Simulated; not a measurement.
How long does r²SCAN take for CH6CuSbSi?

CH6CuSbSi (SMILES [CH3][Sb+](=[SiH2])[CuH-]) has 10 atoms, and is taken here as neutral and with spin multiplicity 1. A run at the r²SCAN-D4/def2-SVP level (119 basis functions) needed 5.1 s, on 2 threads of an Intel Xeon at 2.5 GHz (Skylake/Cascade Lake). Every run below took under a minute.

Neighbour distances include: Cu–Sb 2.68 Å, Si–Sb 2.46 Å, C–Sb 2.17 Å, Cu–H 1.50 Å. Single points, run with an electronic-structure code. Hardware for each run: 2 threads of an Intel Xeon at 2.5 GHz (Skylake/Cascade Lake).

Method     Basis                     Energy (hartree)  Wall time  Notes
r²SCAN-D4  def2-SVP (119 functions)  −2211.59700       5.1 s      no search from other starts; core potential
HF         STO-3G (65 functions)     −8198.12452       13 s

No ratio is drawn from the two times, since the runs differ in settings.

The r²SCAN-D4/def2-SVP run was launched with:
    dft run input.yaml --threads 2 --pin off --max-ram 4350MiB --events-out events.jsonl --progress --plain --runs-dir runs

Each time is the wall time of a single run on a shared host, where other jobs can slow it. The times of the program are those of a development build of December 2026. Unless noted, its times include a search for a lower state from other starts. The results hold for the settings shown, and need not be converged.
